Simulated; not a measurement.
# The cost of calculations on Ge7Si

The system is a periodic cell of composition Ge7Si. A run at the HSE06 level (64 atoms, 1×1×1 k mesh) took 41 s, on one NVIDIA GB300 GPU and 8 threads of an Arm Neoverse V2. Every run below took under a minute.

Cell: 64 atoms, space group P1, edges of 11.277 Å, angles of 90°, 22.41 Å³ per atom. Single point with forces, populations and analysis of states, run with an electronic-structure code. Settings: plane waves to 420 eV with PAW; a 1×1×1 k mesh; no spin polarisation. HSE06 took 41 s on one NVIDIA GB300 GPU and 8 threads of an Arm Neoverse V2. Result: gap 0.92 eV, largest force 0.104 eV/Å.

Starting cell: 64 atoms, space group P1, edges of 11.293 Å, angles of 90°, 22.50 Å³ per atom. Relaxation of the atoms and part of the cell, run with an electronic-structure code. Further output: populations. Settings: plane waves to 420 eV with PAW; a 1×1×1 shifted k mesh; no spin polarisation; symmetry off. PBEsol took 7.9 s on one NVIDIA GB300 GPU and 8 threads of an Arm Neoverse V2. Result: relaxed volume 22.41 Å³/atom, gap 0.68 eV.

Each time is the wall time of a single run on a host shared with other jobs, which makes it rough. Other jobs may have used the GPU too. The times of the program are those of a development build of December 2026. Gaps are read on the k mesh, which can miss the band edges. Results belong to these settings; their convergence is not shown here.
